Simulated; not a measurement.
GaSiH4OF at 2 levels of theory: results, times and hardware

GaSiH4OF has 8 atoms, and is taken here with a charge of −1 and with spin multiplicity 2. A run at the PBE0/def2-TZVPD level (213 basis functions) took 25 s, on 1 thread of an Arm Neoverse N1. Every run below took under a minute.

Neighbour distances include: Ga–O 1.79 Å, Si–F 1.63 Å, Si–O 1.63 Å, Ga–H 1.56 Å. Single point, computed with an electronic-structure code. Settings: def2-TZVPD (213 functions); unrestricted; no search from other starts. PBE0 took 25 s on 1 thread of an Arm Neoverse N1. Result: energy −2391.47987 hartree.

Another geometry was used too. Neighbour distances include: Ga–O 1.88 Å, Si–F 1.56 Å, Si–O 1.62 Å, Ga–H 1.52 to 1.54 Å. The geometry need not be a minimum. Single point with forces, run with an electronic-structure code. Settings: def2-TZVP (171 functions); unrestricted. revPBE took 3.9 s on 4 threads of an Arm Neoverse V1. Result: energy −2391.73473 hartree.

The PBE0/def2-TZVPD run was launched with:
    dft run input.yaml --threads 1 --pin off --max-ram 2610MiB --events-out events.jsonl --progress --plain --runs-dir runs

Times are wall-clock times, each measured once on a shared host, where other jobs can slow it. The program was a development build of December 2026, and later builds may differ in speed. Unless noted, its times include a search for a lower state from other starts. The results hold for the settings shown, and need not be converged.
